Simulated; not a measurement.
What PBE and RPA@PBE cost for C16H10

C16H10 (SMILES c1ccc2c(c1)-c1ccc3ccccc3c1-2) has 26 atoms, and is taken here as neutral and with spin multiplicity 1. A run at the RPA@PBE/def2-SVP level (274 basis functions) needed 20 s, on 4 threads of an Arm Neoverse V1, building on an earlier run.

Neighbour distances: C–C 1.38 to 1.51 Å, C–H 1.10 Å. Single points, run with an electronic-structure code. Settings: no search from other starts. Each one ran with 4 threads of an Arm Neoverse V1.

Method     Basis                      Energy (hartree)  Correlation energy (hartree)  HOMO–LUMO gap (eV)  Dipole (D)  Wall time  Notes
PBE-D4     def2-SVP (274 functions)   −614.49714        –                             2.05                –           6.0 s      started from an earlier run
r²SCAN-D4  def2-TZVP (556 functions)  −615.53870        –                             2.19                0.39        34 s       started from an earlier run; also forces
HF         6-31G (164 functions)      −611.42859        –                             8.31                –           3.7 s
B3LYP-D4   6-31G (164 functions)      −615.58279        –                             3.32                –           5.5 s
PBE0-D4    def2-SVP (274 functions)   −614.54409        –                             3.57                –           12 s       started from an earlier run
MP2        def2-SVP (274 functions)   −613.26306        −2.06276                      –                   –           29 s       16 frozen orbitals; started from an earlier run
RPA@PBE    def2-SVP (274 functions)   −614.26209        −3.17121                      –                   –           20 s       16 frozen orbitals; started from an earlier run

At the same numerical settings on the same kind of machine, B3LYP-D4/6-31G took about 1.5 times as long as HF/6-31G. No ratio to HF/6-31G is drawn for PBE0-D4/def2-SVP, MP2/def2-SVP or RPA@PBE/def2-SVP, since the runs differ in settings.

The RPA@PBE/def2-SVP run was launched with:
    dft run in.yaml --threads 4 --pin off --events-out ev --progress --plain --max-ram 9574MiB

Times are wall-clock times, each measured once on a host shared with other jobs, which makes it rough. The program was a development build of December 2026, and later builds may differ in speed. The results hold for the settings shown, and need not be converged.
